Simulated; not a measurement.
How long does HSE06 take for Zn16Si15As32?

The system is a supercell of composition Zn16Si15As32 with a charge of −4 per cell. A run at the HSE06 level (63 atoms, 1×1×1 shifted k mesh) needed 32 s, on one NVIDIA GB200 GPU and 8 threads of an Arm Neoverse V2.

Cell: 63 atoms, edges of 11.171, 11.171 and 10.916 Å, angles of 90°, 21.62 Å³ per atom. Single point with forces, populations and analysis of states, computed with an electronic-structure code. Settings: plane waves to 420 eV with PAW; a 1×1×1 shifted k mesh; no spin polarisation; symmetry off. HSE06 took 32 s on one NVIDIA GB200 GPU and 8 threads of an Arm Neoverse V2. Result: gap 1.82 eV, largest force 0.355 eV/Å.

Starting cell: 63 atoms, edges of 11.171, 11.171 and 10.916 Å, angles of 90°, 21.62 Å³ per atom. Its atoms' positions may differ from those above. Relaxation of the atoms, computed with an electronic-structure code. Further output: populations. Settings: plane waves to 420 eV with PAW; a 1×1×1 shifted k mesh; no spin polarisation; symmetry off. PBEsol took 5.7 s on one NVIDIA GB200 GPU and 8 threads of an Arm Neoverse V2. Result: gap 1.12 eV.

The HSE06 run was launched with:
    dft run in.yaml --threads 8 --pin off --max-ram 118750MiB --runs-dir r --events-out ev --progress --plain --backend cuda --devices 0, --max-vram 170GiB

Times are wall-clock times, each measured once on a host shared with other jobs, which makes it rough. Other jobs may have used the GPU too. The program was a development build of December 2026, and later builds may differ in speed. Gaps lie between the cell's highest filled and lowest empty level on the k mesh. The results hold for the settings shown, and need not be converged.
